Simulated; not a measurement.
# How long does r²SCAN take for Bi2TeO4?

The system is a crystal of composition Bi2TeO4. A run at the r²SCAN level (7 atoms, 12×12×12 k mesh) needed 79 s, on 1 thread of an Intel Xeon Platinum 8375C (Ice Lake). Every run below took under five minutes.

Starting cell: 7 atoms, space group R-3m, edges of 8.912 Å, angles of 25.1°, 16.00 Å³ per atom. Relaxation of cell and atoms, run with an electronic-structure code. Settings: plane waves to 420 eV with PAW; a 12×12×12 k mesh; no spin polarisation. PBE took 2.7 min on 1 thread of an Intel Xeon 6975P-C (Granite Rapids). Result: relaxed volume 15.99 Å³/atom, no gap.

Another cell: 7 atoms, space group R-3m, edges of 8.883 Å, angles of 25.2°, 15.99 Å³ per atom. Single point with forces and stress, run with an electronic-structure code. Settings: plane waves to 500 eV with PAW; a 12×12×12 k mesh; no spin polarisation. r²SCAN took 79 s on 1 thread of an Intel Xeon Platinum 8375C (Ice Lake). Result: no gap, pressure −3.3 GPa, largest force 0.209 eV/Å.

The r²SCAN run was launched with `dft run input.yaml --threads 1 --pin off --max-ram 2560MiB --backend cpu --events-out ev --progress --plain --runs-dir out`.

Times are wall-clock times, each measured once on a shared host, where other jobs can slow it. The times of the program are those of a development build of December 2026. Results belong to these settings; their convergence is not shown here.
